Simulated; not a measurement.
# The cost of calculations on C2H9BSSi

C2H9BSSi (SMILES BC(S)[SiH2]C) has 14 atoms, and is taken here as neutral and with spin multiplicity 1. A run at the r²SCAN-D4/def2-SVP level (123 basis functions) needed 1.5 s, on 2 threads of an Intel Xeon 6975P-C (Granite Rapids). Every run below took under ten seconds.

Neighbour distances include: C–S 1.84 Å, Si–C 1.90 to 1.94 Å, B–C 1.53 Å, S–H 1.33 Å. Single points, run with an electronic-structure code. Each one ran with 2 threads of an Intel Xeon 6975P-C (Granite Rapids).

| Method | Basis | Energy (hartree) | HOMO–LUMO gap (eV) | Wall time | Notes |
| --- | --- | --- | --- | --- | --- |
| r²SCAN-D4 | def2-SVP (123 functions) | −793.72624 | 3.51 | 1.5 s | no search from other starts |
| HF | STO-3G (42 functions) | −783.20870 | – | 0.18 s |  |

No cost ratio is given, since the runs differ in settings.

The r²SCAN-D4/def2-SVP run was launched with `dft run input.yaml --threads 2 --pin off --max-ram 5220MiB --events-out events.jsonl --progress --plain --runs-dir runs`.

Each time is the wall time of a single run on a shared host, where other jobs can slow it. The times of the program are those of a development build of December 2026. Unless noted, its times include a search for a lower state from other starts. Results belong to these settings; their convergence is not shown here.
